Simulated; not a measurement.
# The cost of calculations on GaAs

GaAs has 2 atoms, and is taken here with a charge of +1 and with spin multiplicity 2. A run at the full CI/cc-pVDZ level (54 basis functions) needed 9.4 min, on 1 thread of an Intel Xeon at 2.5 GHz. Every run below took under ten minutes.

Neighbour distances: Ga–As 2.70 Å. Single points, run with an electronic-structure code.

| Method | Basis | Energy (hartree) | Correlation energy (hartree) | Wall time | Hardware | Notes |
| --- | --- | --- | --- | --- | --- | --- |
| PBE | cc-pVDZ (54 functions) | −4159.71792 | – | 26 s | 1 thread, Intel Xeon at 2.5 GHz | unrestricted |
| revPBE | cc-pVDZ (54 functions) | −4160.03385 | – | 35 s | 1 thread, Intel Xeon at 2.5 GHz | unrestricted |
| r²SCAN | cc-pVDZ (54 functions) | −4160.31442 | – | 40 s | 1 thread, Intel Xeon at 2.5 GHz | unrestricted |
| HF | cc-pVDZ (54 functions) | −4157.13647 | – | 30 s | 1 thread, Intel Xeon at 2.5 GHz | unrestricted |
| B3LYP | cc-pVDZ (54 functions) | −4160.43927 | – | 28 s | 1 thread, Intel Xeon at 2.5 GHz | unrestricted |
| PBE0 | cc-pVDZ (54 functions) | −4159.81968 | – | 25 s | 1 thread, Intel Xeon at 2.5 GHz | unrestricted |
| ωB97M-V | cc-pVDZ (54 functions) | −4160.12244 | – | 87 s | 1 thread, Intel Xeon at 2.5 GHz | unrestricted |
| B2PLYP | cc-pVDZ (54 functions) | −4159.51585 | – | 47 s | 1 thread, Intel Xeon at 2.5 GHz | 28 frozen orbitals; unrestricted |
| MP2 | cc-pVDZ (54 functions) | −4157.21215 | −0.12643 | 41 s | 1 thread, Intel Xeon at 2.5 GHz | 18 frozen orbitals; restricted open-shell |
| RPA@PBE | cc-pVDZ (54 functions) | −4157.29643 | −0.19399 | 36 s | 1 thread, Intel Xeon at 2.5 GHz | 28 frozen orbitals; unrestricted |
| MRCISD+Q(7,6) | cc-pVDZ (54 functions) | −4157.23242 | – | 71 s | 1 thread, Intel Xeon at 2.5 GHz | frozen core; restricted open-shell |
| CCSD(T) | cc-pVTZ (86 functions) | −4157.38390 | −0.15671 | 1.7 min | 1 thread, Intel Xeon Platinum 8175M (Skylake) | 28 frozen orbitals; restricted open-shell; also forces |
| CCSDT(Q) | cc-pVTZ (86 functions) | −4157.38830 | −0.16111 | 3.0 min | 1 thread, Intel Xeon Platinum 8175M (Skylake) | 28 frozen orbitals; restricted open-shell |
| full CI | cc-pVDZ (54 functions) | −4157.23222 | – | 9.4 min | 1 thread, Intel Xeon at 2.5 GHz | 28 frozen orbitals; restricted open-shell |

No ratio to PBE/cc-pVDZ is drawn for the higher levels, because of different hardware or settings or searches for a lower state. ⟨S²⟩ of the unrestricted determinant reaches 1.83, against 0.75 for a pure spin state. CCSDT(Q)/cc-pVTZ lies 4.40 millihartree below CCSD(T)/cc-pVTZ. A busy host probably lengthened the run of HF/cc-pVDZ.

Another geometry was used too. Neighbour distances: Ga–As 2.17 Å. Single points, computed with an electronic-structure code.

| Method | Basis | Energy (hartree) | Correlation energy (hartree) | Wall time | Hardware | Notes |
| --- | --- | --- | --- | --- | --- | --- |
| PBE | cc-pVTZ (86 functions) | −4159.82915 | – | 22 s | 1 thread, AMD EPYC 7R13 (Zen 3) | unrestricted |
| CCSDT(Q) | cc-pVTZ (86 functions) | −4157.37562 | −0.18319 | 8.0 s | 1 × NVIDIA H100 + 2 threads, AMD EPYC 7R13 (Zen 3) | 28 frozen orbitals; restricted open-shell |
| full CI | cc-pVDZ (54 functions) | −4157.20562 | – | 12 s | 1 × NVIDIA H100 + 2 threads, AMD EPYC 7R13 (Zen 3) | 28 frozen orbitals; restricted open-shell |

No ratio to PBE/cc-pVTZ is drawn for CCSDT(Q)/cc-pVTZ or full CI/cc-pVDZ, since the runs differ in hardware and settings. ⟨S²⟩ of the unrestricted determinant reaches 1.71, against 0.75 for a pure spin state.

The full CI/cc-pVDZ (CPU) run was launched with `dft run in.yaml --threads 1 --pin off --events-out ev --progress --plain --max-ram 2393MiB`.

Each time is the wall time of a single run on a host shared with other jobs, which makes it rough. Other jobs may have used the GPU too. The times of the program are those of a development build of December 2026. Unless noted, its times include a search for a lower state from other starts. Results belong to these settings; their convergence is not shown here.
